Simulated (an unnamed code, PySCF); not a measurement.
# C5H6N2Si at 5 levels of theory: results, times and hardware

C5H6N2Si (SMILES N#C[SiH2]n1cccc1) has 14 atoms, and is taken here as neutral and with spin multiplicity 1. A run at the CCSD(T)/def2-SVP level (146 basis functions) took 33 s in the unnamed code, on 4 threads of an Arm Neoverse V1.

Neighbour distances include: Si–N 1.74 Å, Si–C 1.87 Å, C–N 1.15 to 1.37 Å, C–C 1.36 to 1.42 Å. NMR calculations with field gradients, run with PySCF 2.14.0 (with in-house routines). Settings: density fitting. Each run used 1 thread of an Arm Neoverse N1.

| Method | Basis | Mean C shielding (ppm) | Mean H shielding (ppm) | HOMO–LUMO gap (eV) | Notes |
| --- | --- | --- | --- | --- | --- |
| KT3 | pcSseg-0 (88 functions) | 73.5 | 27.28 | 3.84 | also a triplet excitation |
| PBE0 | pcSseg-1 (173 functions) | 63.0 | 25.45 | 5.64 |  |

Another geometry was used too. Neighbour distances include: Si–N 1.75 Å, Si–C 1.86 Å, C–N 1.16 to 1.39 Å, C–C 1.38 to 1.43 Å. Single points, run with the unnamed code. Hardware for each run: 4 threads of an Arm Neoverse V1.

| Method | Basis | Energy (hartree) | Correlation energy (hartree) | Wall time | Notes |
| --- | --- | --- | --- | --- | --- |
| MP2 | def2-TZVPP (343 functions) | −592.08730 | −1.29133 | 14 s | 12 frozen orbitals |
| CCSD(T) | def2-SVP (146 functions) | −591.50227 | −1.15072 | 33 s | 12 frozen orbitals |

No ratio is drawn from the two times, since the runs differ in settings.

Neighbour distances include: Si–N 1.74 Å, Si–C 1.87 Å, C–N 1.15 to 1.37 Å, C–C 1.36 to 1.42 Å. Single point, run with the unnamed code. Settings: def2-SVP (146 functions); no search from other starts. r²SCAN-D4 took 2.1 s on 4 threads of an Arm Neoverse V1. Result: energy −592.61434 hartree.

The CCSD(T)/def2-SVP run was launched with `dft run input.yaml --threads 4 --pin off --max-ram 7830MiB --events-out events.jsonl --progress --plain --runs-dir runs`.

Each time is the wall time of a single run on a host shared with other jobs, which makes it rough. The unnamed code was a development build of December 2026, and later builds may differ in speed. Unless noted, its times include a search for a lower state from other starts. Results belong to these settings; their convergence is not shown here.
